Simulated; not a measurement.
# The cost of calculations on CH2OSSi

CH2OSSi (SMILES OSC#[SiH]) has 6 atoms, and is taken here as neutral and with spin multiplicity 1. A run at the CCSD(T)/def2-TZVPP level (174 basis functions) finished in 32 s, on 2 threads of an Arm Neoverse V2. Every run below took under a minute.

Neighbour distances include: S–O 1.67 Å, C–S 1.55 Å, Si–C 1.74 Å, Si–H 1.52 Å. Single points, computed with an electronic-structure code. Settings: def2-TZVPP (174 functions). Each run used 2 threads of an Arm Neoverse V2.

| Method | Energy (hartree) | Correlation energy (hartree) | HOMO–LUMO gap (eV) | Wall time | Notes |
| --- | --- | --- | --- | --- | --- |
| PBE-D4 | −801.74626 | – | – | 1.5 s |  |
| r²SCAN-D4 | −802.06544 | – | – | 3.3 s |  |
| B3LYP-D4 | −802.22259 | – | – | 2.3 s |  |
| PBE0-D4 | −801.78903 | – | 4.67 | 2.3 s |  |
| ωB97M-V | −802.09717 | – | – | 7.5 s |  |
| CCSD(T) | −801.03478 | −0.73797 | – | 32 s | 12 frozen orbitals |

At the same numerical settings on the same kind of machine, r²SCAN-D4 took about 2.2 times as long as PBE-D4, ωB97M-V about 5.0 times and CCSD(T) about 21 times.

The CCSD(T) run was launched with `dft run in.yaml --threads 2 --pin off --events-out ev --progress --plain --max-ram 4352MiB`.

Each time is the wall time of a single run on a shared host, where other jobs can slow it. The times of the program are those of a development build of December 2026. Unless noted, its times include a search for a lower state from other starts. Results belong to these settings; their convergence is not shown here.
